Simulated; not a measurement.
# How long does r²SCAN take for AlGeSiH5?

AlGeSiH5 (SMILES [AlH2][Ge][SiH3]) has 8 atoms, and is taken here as neutral and with spin multiplicity 1. A run at the r²SCAN-D4/def2-SVP level (93 basis functions) needed 1.7 s, on 2 threads of an Intel Xeon Platinum 8259CL (Cascade Lake).

Neighbour distances: Ge–Si 2.42 Å, Al–Ge 2.49 Å, Si–H 1.48 Å, Al–H 1.58 Å. Single points, run with an electronic-structure code. Hardware for each run: 2 threads of an Intel Xeon Platinum 8259CL (Cascade Lake).

| Method | Basis | Energy (hartree) | HOMO–LUMO gap (eV) | Wall time | Notes |
| --- | --- | --- | --- | --- | --- |
| r²SCAN-D4 | def2-SVP (93 functions) | −2611.37227 | 1.42 | 1.7 s | no search from other starts |
| HF | STO-3G (41 functions) | −2579.19681 | – | 0.38 s |  |

No ratio is drawn from the two times, since the runs differ in settings.

The r²SCAN-D4/def2-SVP run was launched with `dft run input.yaml --threads 2 --pin off --max-ram 4350MiB --events-out events.jsonl --progress --plain --runs-dir runs`.

Each time is the wall time of a single run on a shared host, where other jobs can slow it. The times of the program are those of a development build of December 2026. Unless noted, its times include a search for a lower state from other starts. The results hold for the settings shown, and need not be converged.
